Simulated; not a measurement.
# Ba2ZrO4 at 5 levels of theory: results, times and hardware

The system is a crystal of composition Ba2ZrO4. A run at the HSE06 level (7 atoms, 6×6×6 k mesh) needed 3.6 min, on one NVIDIA H100 GPU and 2 threads of an AMD EPYC 7R13 (Zen 3).

Cell: 7 atoms, space group I4/mmm, edges of 7.361 Å, angles of 146.9°, 146.9° and 47.5°, 16.94 Å³ per atom. Single points with forces, stress and bands on a path, computed with an electronic-structure code. Settings: no spin polarisation.

| Method | Basis | k mesh | Gap (eV) | Pressure (GPa) | Largest force (eV/Å) | Wall time | Hardware | Notes |
| --- | --- | --- | --- | --- | --- | --- | --- | --- |
| PBE | PAW, 420 eV | 8×8×8 | 3.12 | 1.9 | 0.154 | 10 s | 2 threads, AMD EPYC 7R13 (Zen 3) |  |
| r²SCAN | PAW, 500 eV | 8×8×8 | 3.62 | 0.0 | 0.003 | 18 s | 2 threads, AMD EPYC 7R13 (Zen 3) | also fields on a grid |
| HSE06 | PAW, 420 eV | 6×6×6 | 4.62 | −1.1 | 0.128 | 3.6 min | 1 × NVIDIA H100 + 2 threads, AMD EPYC 7R13 (Zen 3) |  |
| PBE0 | PAW, 420 eV | 6×6×6 | 5.37 | −1.1 | 0.127 | 3.5 min | 1 × NVIDIA H100 + 2 threads, AMD EPYC 7R13 (Zen 3) |  |

No ratio to PBE is drawn for r²SCAN, HSE06 or PBE0, since the runs differ in hardware or settings.

Starting cell: 7 atoms, space group I4/mmm, edges of 7.386 Å, angles of 146.8°, 146.8° and 47.7°, 17.20 Å³ per atom. Relaxations of cell and atoms, computed with an electronic-structure code. Settings: an 8×8×8 k mesh; no spin polarisation. Hardware for each run: 4 threads of an Arm Neoverse V2.

| Method | Basis | Relaxed volume (Å³/atom) | Gap (eV) | Wall time |
| --- | --- | --- | --- | --- |
| PBEsol | PAW, 420 eV | 16.57 | 3.00 | 30 s |
| r²SCAN | PAW, 500 eV | 16.94 | 3.62 | 45 s |

No cost ratio is given, since the runs differ in settings.

The r²SCAN (relaxation) run was launched with `dft run input.yaml --threads 4 --pin off --max-ram 6451MiB --backend cpu --events-out ev --progress --plain --runs-dir out`.

Times are wall-clock times, each measured once on a shared host, where other jobs can slow it. Other jobs may have used the GPU too. The times of the program are those of a development build of December 2026. Gaps are read on the k mesh, which can miss the band edges. Results belong to these settings; their convergence is not shown here.
